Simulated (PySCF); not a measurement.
# The cost of calculations on C4H11GaSSi

C4H11GaSSi (SMILES [SiH3][S][Ga]1[CH2]CC[CH2]1) has 18 atoms, and is taken here as neutral and with spin multiplicity 1. An NMR calculation at the PBE0/pcSseg-1 level (212 basis functions) took 92 s in PySCF, on 1 thread of an Arm Neoverse N1. Every run below took under five minutes.

Neighbour distances include: Ga–S 2.21 Å, Ga–C 1.98 Å, Si–S 2.15 Å, C–C 1.54 Å. NMR calculations, run with PySCF 2.14.0 (with in-house routines). Settings: pcSseg-1 (212 functions); density fitting. Hardware for each run: 1 thread of an Arm Neoverse N1.

| Method | Mean C shielding (ppm) | Mean H shielding (ppm) | HOMO–LUMO gap (eV) | Wall time | Notes |
| --- | --- | --- | --- | --- | --- |
| PBE | 155.7 | 28.93 | 4.27 | 84 s |  |
| PBE0 | 162.7 | 29.13 | 6.20 | 92 s | also field gradients and fields on a grid |

No ratio is drawn from the two times, since the runs differ in settings.

Times are wall-clock times, each measured once on a host shared with other jobs, which makes it rough. Results belong to these settings; their convergence is not shown here.
